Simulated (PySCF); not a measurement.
How long does PBE0 take for C3H5NS?

C3H5NS (SMILES NC=CC=S) has 10 atoms, and is taken here as neutral and with spin multiplicity 1. An NMR calculation at the PBE0/pcSseg-1 level (117 basis functions) took 11 s in PySCF, on 1 thread of an Arm Neoverse N1. Every run below took under a minute.

Neighbour distances include: C–S 1.66 Å, C–N 1.33 Å, C–C 1.37 to 1.40 Å, N–H 1.00 to 1.03 Å. NMR calculations, run with PySCF 2.14.0 (with in-house routines). Settings: pcSseg-1 (117 functions); density fitting; continuum solvent, tetrahydrofuran. Hardware for each run: 1 thread of an Arm Neoverse N1.

Method     Mean C shielding (ppm)  Mean H shielding (ppm)  HOMO–LUMO gap (eV)  Wall time
BHandHLYP  16.5                    22.94                   6.25                11 s
PBE0       22.7                    22.73                   4.39                11 s

Times are wall-clock times, each measured once on a host shared with other jobs, which makes it rough. Results belong to these settings; their convergence is not shown here.
